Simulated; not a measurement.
# Timings for C2H3GaLi: r²SCAN, CCSD(T) and more

C2H3GaLi has 7 atoms, and is taken here with a charge of −1 and with spin multiplicity 1. A run at the CCSD(T)/def2-SVPD level (114 basis functions) finished in 9.0 s, on 2 threads of an Arm Neoverse V2. Every run below took under ten seconds.

Neighbour distances include: Ga–C 2.03 to 2.16 Å, Li–Ga 2.85 Å, C–C 1.35 Å, Li–C 2.15 Å. Single points, run with an electronic-structure code. Each run used 2 threads of an Arm Neoverse V2.

| Method | Basis | Energy (hartree) | Correlation energy (hartree) | HOMO–LUMO gap (eV) | Wall time | Notes |
| --- | --- | --- | --- | --- | --- | --- |
| PBE0 | def2-TZVPD (172 functions) | −2010.00791 | – | 4.23 | 3.3 s | also forces |
| MP2 | def2-TZVPPD (201 functions) | −2008.75291 | −0.60976 | – | 3.3 s | 11 frozen orbitals |
| CCSD(T) | def2-SVPD (114 functions) | −2008.36987 | −0.56520 | – | 9.0 s | 11 frozen orbitals |

No ratio to PBE0/def2-TZVPD is drawn for MP2/def2-TZVPPD or CCSD(T)/def2-SVPD, since the runs differ in settings.

Another geometry was used too. Neighbour distances include: Ga–C 1.98 to 2.07 Å, Li–Ga 2.63 Å, C–C 1.36 Å, Li–C 2.17 Å. Single point, run with an electronic-structure code. Settings: def2-SVPD (114 functions); no search from other starts. r²SCAN-D4 took 2.2 s on 2 threads of an Arm Neoverse V2. Result: energy −2009.97515 hartree.

The CCSD(T)/def2-SVPD run was launched with `dft run input.yaml --threads 2 --pin off --max-ram 4350MiB --events-out events.jsonl --progress --plain --runs-dir runs`.

Times are wall-clock times, each measured once on a shared host, where other jobs can slow it. The times of the program are those of a development build of December 2026. Unless noted, its times include a search for a lower state from other starts. The results hold for the settings shown, and need not be converged.
